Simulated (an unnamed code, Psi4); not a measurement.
# Timings for CH2ClN: PBE and more

CH2ClN has 5 atoms, and is taken here with a charge of −1 and with spin multiplicity 2.

Neighbour distances: C–Cl 1.73 Å, C–N 1.25 Å, N–H 1.02 Å, C–H 1.09 Å. Single points, computed with the unnamed code. Settings: STO-3G (21 functions); unrestricted. Each run used 1 thread of an Arm Neoverse V1.

| Method | Energy (hartree) | Correlation energy (hartree) | Wall time | Notes |
| --- | --- | --- | --- | --- |
| PBE | −547.46460 | – | 1.9 s |  |
| revPBE | −547.68105 | – | 1.9 s |  |
| r²SCAN | −547.73869 | – | 4.8 s |  |
| HF | −546.61107 | – | 0.14 s |  |
| HSE06 | −547.54660 | – | 2.3 s |  |
| PBE0 | −547.55949 | – | 2.0 s |  |
| ωB97M-V | −547.82518 | – | 25 s |  |
| B2PLYP | −547.45757 | – | 2.2 s | 7 frozen orbitals |
| MP2 | −546.68790 | −0.07683 | 0.16 s | 7 frozen orbitals |
| RPA@PBE | −546.77657 | −0.17578 | 2.3 s | 7 frozen orbitals |
| CCSD(T) | −546.71289 | −0.10182 | 0.30 s | 7 frozen orbitals |
| CCSDT | −546.71326 | −0.10219 | 1.2 s | 7 frozen orbitals |
| CCSDT(Q) | −546.71334 | −0.10227 | 1.8 s | 7 frozen orbitals |
| CCSDTQ | −546.71335 | −0.10228 | 1.9 min | 7 frozen orbitals |
| full CI | −546.71334 | – | 14 s | 7 frozen orbitals |

No ratio to PBE is drawn for the higher levels, because of different settings or searches for a lower state. CCSDTQ lies 0.46 millihartree below CCSD(T).

The geometry is the same as above. Single points, computed with Psi4 1.11. Settings: aug-cc-pVDZ (91 functions); unrestricted.

| Method | Energy (hartree) | Notes |
| --- | --- | --- |
| PBE | −553.94314 | also forces |
| r²SCAN | −554.15445 |  |
| B3LYP | −554.25697 |  |

No ratio to PBE is drawn for r²SCAN or B3LYP, since the runs differ in hardware or settings. The highest filled level lies above zero in at least one run, where the extra charge is then held only by the finite basis.

The B3LYP/aug-cc-pVDZ run was launched with `python ch2cln.py`.

Times are wall-clock times, each measured once on a host shared with other jobs, which makes it rough. The times of the unnamed code are those of a development build of December 2026. Unless noted, its times include a search for a lower state from other starts. Results belong to these settings; their convergence is not shown here.
